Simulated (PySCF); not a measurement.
# C2H3F2N: results and run times by method

C2H3F2N (SMILES FF.[C-]#[N+]C) has 8 atoms, and is taken here as neutral and with spin multiplicity 1. An NMR calculation at the PBE0/pcSseg-2 level (222 basis functions) needed 23 s in PySCF, on 1 thread of an Arm Neoverse V2. Every run below took under a minute.

Neighbour distances: F–F 1.38 Å, C–N 1.17 to 1.41 Å, C–H 1.10 Å. No bond of normal length joins F2 and C2H3N, which come within 2.83 Å. TDDFT calculation with polarisability, run with PySCF 2.14.0 (with in-house routines). Settings: def2-SVPD (130 functions); density fitting. CAM-B3LYP (6 singlets and 2 triplets) took 14 s on 1 thread of an Arm Neoverse V2. Result: lowest singlet excitation 4.83 eV, HOMO–LUMO gap 7.88 eV.

The geometry is the same as above. NMR calculation with field gradients, run with PySCF 2.14.0 (with in-house routines). Settings: pcSseg-2 (222 functions); density fitting. PBE0 took 23 s on 1 thread of an Arm Neoverse V2. Result: mean C shielding 79.4 ppm, mean H shielding 28.26 ppm, HOMO–LUMO gap 5.47 eV.

Times are wall-clock times, each measured once on a host shared with other jobs, which makes it rough. Results belong to these settings; their convergence is not shown here.
